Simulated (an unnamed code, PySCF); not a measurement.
# The cost of calculations on C4H6F2O2

C4H6F2O2 (SMILES CCC(F)(F)C(=O)O) has 14 atoms, and is taken here as neutral and with spin multiplicity 1. A run at the CCSD(T)/def2-SVP level (142 basis functions) took 37 s in the unnamed code, on 4 threads of an Arm Neoverse V2.

Neighbour distances include: C–F 1.35 to 1.37 Å, C–O 1.20 to 1.34 Å, C–C 1.52 to 1.54 Å, O–H 0.97 Å. Single points, run with the unnamed code. Hardware for each run: 4 threads of an Arm Neoverse V2.
- PBE0 (def2-SVPD, 220 functions; also forces): 5.1 s; energy −505.31920 hartree, HOMO–LUMO gap 7.86 eV, dipole 3.12 D
- MP2 (def2-TZVPP, 332 functions; 8 frozen orbitals): 7.5 s; energy −505.42580 hartree, correlation energy −1.62289 hartree
- CCSD(T) (def2-SVP, 142 functions; 8 frozen orbitals): 37 s; energy −504.55476 hartree, correlation energy −1.35756 hartree

No ratio to PBE0/def2-SVPD is drawn for MP2/def2-TZVPP or CCSD(T)/def2-SVP, since the runs differ in settings.

Another geometry was used too. Neighbour distances include: C–F 1.36 to 1.37 Å, C–O 1.19 to 1.32 Å, C–C 1.52 to 1.56 Å, O–H 0.97 Å. NMR calculations, run with PySCF 2.14.0 (with in-house routines). Settings: density fitting. Each run used 1 thread of an Arm Neoverse V2.
- revPBE (pcSseg-1, 166 functions): mean C shielding 99.3 ppm, mean H shielding 29.06 ppm, HOMO–LUMO gap 5.13 eV
- PBE0 (cc-pVDZ, 142 functions): mean C shielding 117.9 ppm, mean H shielding 29.25 ppm, HOMO–LUMO gap 7.90 eV

Another geometry was used too. Neighbour distances include: C–F 1.36 Å, C–O 1.20 to 1.33 Å, C–C 1.52 to 1.54 Å, O–H 0.97 Å. Single point, computed with the unnamed code. Settings: def2-SVP (142 functions); no search from other starts. r²SCAN-D4 took 1.7 s on 4 threads of an Arm Neoverse V2. Result: energy −505.56177 hartree.

The CCSD(T)/def2-SVP run was launched with `dft run input.yaml --threads 4 --pin off --max-ram 7830MiB --events-out events.jsonl --progress --plain --runs-dir runs`.

Times are wall-clock times, each measured once on a host shared with other jobs, which makes it rough. The unnamed code was a development build of December 2026, and later builds may differ in speed. Unless noted, its times include a search for a lower state from other starts. The results hold for the settings shown, and need not be converged.
